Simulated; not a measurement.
# NbRu2Ga at 2 levels of theory: results, times and hardware

The system is a crystal of composition NbRu2Ga. A relaxation of cell and atoms at the r²SCAN level (4 atoms, 14×14×14 k mesh) took 78 s, on 1 thread of an AMD EPYC 7B13 (Zen 3). Every run below took under five minutes.

Starting cell: 4 atoms, space group Fm-3m, edges of 4.368 Å, angles of 60°, 14.73 Å³ per atom. Relaxations of cell and atoms, run with an electronic-structure code. Settings: a 14×14×14 k mesh; no spin polarisation.
- PBE (plane waves to 420 eV with PAW): 38 s on 1 thread of an Arm Neoverse V2; relaxed volume 14.86 Å³/atom, no gap
- r²SCAN (plane waves to 500 eV with PAW): 78 s on 1 thread of an AMD EPYC 7B13 (Zen 3); relaxed volume 14.59 Å³/atom, no gap

No ratio is drawn from the two times, since the runs differ in hardware and settings.

The r²SCAN run was launched with `dft run input.yaml --threads 1 --pin off --max-ram 2560MiB --backend cpu --events-out ev --progress --plain --runs-dir out`.

Times are wall-clock times, each measured once on a host shared with other jobs, which makes it rough. The times of the program are those of a development build of December 2026. The results hold for the settings shown, and need not be converged.
